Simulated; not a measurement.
# What r²SCAN and CCSD(T) cost for C6H9NO

C6H9NO (SMILES C=CC1CCC(O)=N1) has 17 atoms, and is taken here as neutral and with spin multiplicity 1. A run at the CCSD(T)/def2-SVP level (157 basis functions) needed 2.2 min, on 2 threads of an Arm Neoverse V1.

Neighbour distances include: C–O 1.34 Å, C–N 1.27 to 1.46 Å, C–C 1.33 to 1.56 Å, O–H 0.97 Å. Single points, computed with an electronic-structure code. Each one ran with 2 threads of an Arm Neoverse V1.

| Method | Basis | Energy (hartree) | Correlation energy (hartree) | Wall time | Notes |
| --- | --- | --- | --- | --- | --- |
| MP2 | def2-TZVPP (374 functions) | −363.29101 | −1.41467 | 29 s | 8 frozen orbitals |
| CCSD(T) | def2-SVP (157 functions) | −362.72584 | −1.25978 | 2.2 min | 8 frozen orbitals |

No ratio is drawn from the two times, since the runs differ in settings.

Another geometry was used too. Neighbour distances include: C–O 1.33 Å, C–N 1.26 to 1.45 Å, C–C 1.32 to 1.56 Å, O–H 0.97 Å. Single point, computed with an electronic-structure code. Settings: def2-SVP (157 functions); no search from other starts. r²SCAN-D4 took 5.4 s on 2 threads of an Arm Neoverse V1. Result: energy −363.52793 hartree, HOMO–LUMO gap 6.05 eV.

The CCSD(T)/def2-SVP run was launched with `dft run input.yaml --threads 2 --pin off --max-ram 5220MiB --events-out events.jsonl --progress --plain --runs-dir runs`.

Times are wall-clock times, each measured once on a shared host, where other jobs can slow it. The times of the program are those of a development build of December 2026. Unless noted, its times include a search for a lower state from other starts. Results belong to these settings; their convergence is not shown here.
